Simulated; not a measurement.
PtPd3Se8 at 3 levels of theory: results, times and hardware

The system is a periodic cell of composition PtPd3Se8. A run at the r²SCAN level (12 atoms, 6×6×4 k mesh) took 2.7 min, on 4 threads of an Intel Xeon 6975P-C (Granite Rapids). Every run below took under five minutes.

Cell: 12 atoms, space group P-1, edges of 5.765, 5.924 and 8.959 Å, angles of 90.4°, 90.4° and 90°, 25.50 Å³ per atom. Single points with forces and stress, run with an electronic-structure code. Settings: no spin polarisation. Each one ran with 4 threads of an Intel Xeon 6975P-C (Granite Rapids).

Method  Basis        k mesh  Gap (eV)  Pressure (GPa)  Largest force (eV/Å)  Wall time  Notes
LDA     PAW, 420 eV  6×6×4   0.71      −5.4            0.394                 1.7 min    also bands on a path, DOS, populations and fields on a grid
PBE     PAW, 420 eV  4×4×2   0.81      0.0             0.004                 6.0 s
r²SCAN  PAW, 500 eV  6×6×4   0.92      −2.0            0.199                 2.7 min    also bands on a path, DOS, populations and fields on a grid

No ratio to PBE is drawn for r²SCAN, since the runs differ in settings.

The r²SCAN run was launched with:
    dft run input.yaml --threads 4 --pin off --max-ram 8192MiB --backend cpu --events-out ev --progress --plain --runs-dir out

Each time is the wall time of a single run on a shared host, where other jobs can slow it. The program was a development build of December 2026, and later builds may differ in speed. Gaps are read on the k mesh, which can miss the band edges. The results hold for the settings shown, and need not be converged.
